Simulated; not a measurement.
# Mg2I3 at 8 levels of theory: results, times and hardware

Mg2I3 has 5 atoms, and is taken here as neutral and with spin multiplicity 2. A run at the CCSD(T)/def2-SVP level (114 basis functions) finished in 1.7 min, on 4 threads of an Arm Neoverse V2, building on an earlier run. Every run below took under five minutes.

Neighbour distances: Mg–I 2.58 to 2.81 Å, Mg–Mg 3.01 Å. Single points, computed with an electronic-structure code. Settings: unrestricted; no search from other starts; core potential; started from an earlier run. Hardware for each run: 4 threads of an Arm Neoverse V2.

| Method | Basis | Energy (hartree) | Correlation energy (hartree) | Dipole (D) | Wall time | Notes |
| --- | --- | --- | --- | --- | --- | --- |
| PBE-D4 | def2-TZVP (214 functions) | −1293.21446 | – | 0.96 | 4.4 s | also forces |
| r²SCAN-D4 | def2-TZVP (214 functions) | −1293.80115 | – | – | 12 s |  |
| HF | def2-TZVP (214 functions) | −1289.44722 | – | – | 4.3 s |  |
| BHLYP-D4 | def2-TZVP (214 functions) | −1293.36811 | – | – | 8.5 s |  |
| PBE0-D4 | def2-TZVP (214 functions) | −1293.33492 | – | – | 9.0 s |  |
| PBE-QIDH | def2-TZVP (214 functions) | −1292.80513 | – | – | 14 s | 14 frozen orbitals |
| MP2 | def2-TZVP (214 functions) | −1291.30154 | −1.85432 | – | 8.5 s | 14 frozen orbitals |
| CCSD(T) | def2-SVP (114 functions) | −1289.72625 | −0.44981 | – | 1.7 min | 14 frozen orbitals |

No ratio to PBE-D4/def2-TZVP is drawn for the higher levels, since the runs differ in settings.

The CCSD(T)/def2-SVP run was launched with `dft run in.yaml --threads 4 --pin off --events-out ev --progress --plain --max-ram 4787MiB`.

Each time is the wall time of a single run on a host shared with other jobs, which makes it rough. The times of the program are those of a development build of December 2026. Results belong to these settings; their convergence is not shown here.
